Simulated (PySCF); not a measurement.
What B97-D and PBE0 cost for C6H9Br

C6H9Br (SMILES C=C(Br)C(=C)CC) has 16 atoms, and is taken here as neutral and with spin multiplicity 1. An NMR calculation at the PBE0/pcSseg-1 level (188 basis functions) finished in 29 s in PySCF, on 1 thread of an Arm Neoverse V1.

Neighbour distances: C–Br 1.93 Å, C–C 1.33 to 1.53 Å, C–H 1.08 to 1.09 Å. NMR calculations, run with PySCF 2.14.0 (with in-house routines). Settings: density fitting. Hardware for each run: 1 thread of an Arm Neoverse V1.

Method     Basis                     Mean C shielding (ppm)  Mean H shielding (ppm)  HOMO–LUMO gap (eV)  Wall time  Notes
B97-D      pcSseg-0 (97 functions)   89.1                    29.82                   3.98                15 s
CAM-B3LYP  pcSseg-1 (188 functions)  81.2                    28.12                   8.17                38 s       continuum solvent, dimethylsulfoxide
PBE0       pcSseg-1 (188 functions)  85.1                    28.16                   5.79                29 s       also field gradients

No ratio to B97-D/pcSseg-0 is drawn for CAM-B3LYP/pcSseg-1 or PBE0/pcSseg-1, since the runs differ in settings.

Times are wall-clock times, each measured once on a host shared with other jobs, which makes it rough. Results belong to these settings; their convergence is not shown here.
